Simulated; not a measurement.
# What PBE and PBE0 cost for CuH8O4

CuH8O4 has 13 atoms, and is taken here with a charge of +3 and with spin multiplicity 1. A run at the PBE0-D4/def2-TZVP level (217 basis functions) took 2.6 s, on 4 threads of an Intel Xeon 6975P-C (Granite Rapids).

Neighbour distances: Cu–O 1.96 Å, O–H 0.98 Å. Single points, computed with an electronic-structure code. Settings: def2-TZVP (217 functions); no search from other starts. Each run used 4 threads of an Intel Xeon 6975P-C (Granite Rapids).

| Method | Energy (hartree) | HOMO–LUMO gap (eV) | Wall time | Notes |
| --- | --- | --- | --- | --- |
| PBE-D4 | −1944.43860 | 0.10 | 1.4 s | started from an earlier run |
| CAM-B3LYP-D4 | −1944.97563 | 5.00 | 3.0 s | started from an earlier run |
| PBE0-D4 | −1944.40793 | 2.47 | 2.6 s |  |

No ratio to PBE-D4 is drawn for CAM-B3LYP-D4 or PBE0-D4, because of different settings or a start from an earlier run.

The PBE0-D4 run was launched with `dft run in.yaml --threads 4 --pin off --events-out ev --progress --plain --max-ram 8704MiB`.

Each time is the wall time of a single run on a host shared with other jobs, which makes it rough. The program was a development build of December 2026, and later builds may differ in speed. The results hold for the settings shown, and need not be converged.
